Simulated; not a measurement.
# What PBE and r²SCAN cost for CrC5

The system is a periodic cell of composition CrC5. A run at the r²SCAN level (12 atoms, 14×14×2 k mesh) needed 7.1 min, on 1 thread of an Intel Xeon 6975P-C (Granite Rapids). Every run below took under ten minutes.

Cell: 12 atoms, space group P1, edges of 2.486, 2.486 and 23.234 Å, angles of 89.5°, 89° and 60.6°, 10.42 Å³ per atom. Single points with forces, stress, bands on a path, DOS, populations and fields on a grid, computed with an electronic-structure code. Settings: a 14×14×2 k mesh; no spin polarisation. Each one ran with 1 thread of an Intel Xeon 6975P-C (Granite Rapids).
- PBE (plane waves to 420 eV with PAW): 5.2 min; no gap, pressure 0.0 GPa, largest force 0.001 eV/Å
- r²SCAN (plane waves to 500 eV with PAW): 7.1 min; no gap, pressure −3.6 GPa, largest force 0.086 eV/Å

No cost ratio is given, since the runs differ in settings.

The r²SCAN run was launched with `dft run input.yaml --threads 1 --pin off --max-ram 2560MiB --backend cpu --events-out ev --progress --plain --runs-dir out`.

Times are wall-clock times, each measured once on a host shared with other jobs, which makes it rough. The program was a development build of December 2026, and later builds may differ in speed. Results belong to these settings; their convergence is not shown here.
